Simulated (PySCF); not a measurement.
# What B97-2 and PBE0 cost for C4H5FO2

C4H5FO2 (SMILES O=C1COC(F)C1) has 12 atoms, and is taken here as neutral and with spin multiplicity 1. An NMR calculation at the PBE0/pcSseg-1 level (144 basis functions) finished in 18 s in PySCF, on 1 thread of an Arm Neoverse V1.

Neighbour distances: C–F 1.39 Å, C–O 1.20 to 1.42 Å, C–C 1.52 to 1.53 Å, C–H 1.09 to 1.10 Å. NMR calculations with field gradients, computed with PySCF 2.14.0 (with in-house routines). Settings: density fitting.

| Method | Basis | Mean C shielding (ppm) | Mean H shielding (ppm) | HOMO–LUMO gap (eV) | Wall time | Hardware | Notes |
| --- | --- | --- | --- | --- | --- | --- | --- |
| B97-2 | def2-SVPD (189 functions) | 87.1 | 27.90 | 6.19 | 20 s | 1 thread, Arm Neoverse V1 |  |
| PBE0 | pcSseg-1 (144 functions) | 73.4 | 27.65 | 6.59 | 18 s | 1 thread, Arm Neoverse V1 | also fields on a grid |
| ωB97X-D | pcSseg-1 (144 functions) | 73.1 | 27.79 | 10.38 | 16 s | 1 thread, Arm Neoverse V2 |  |

No ratio to B97-2/def2-SVPD is drawn for PBE0/pcSseg-1 or ωB97X-D/pcSseg-1, since the runs differ in hardware or settings.

Each time is the wall time of a single run on a host shared with other jobs, which makes it rough. Results belong to these settings; their convergence is not shown here.
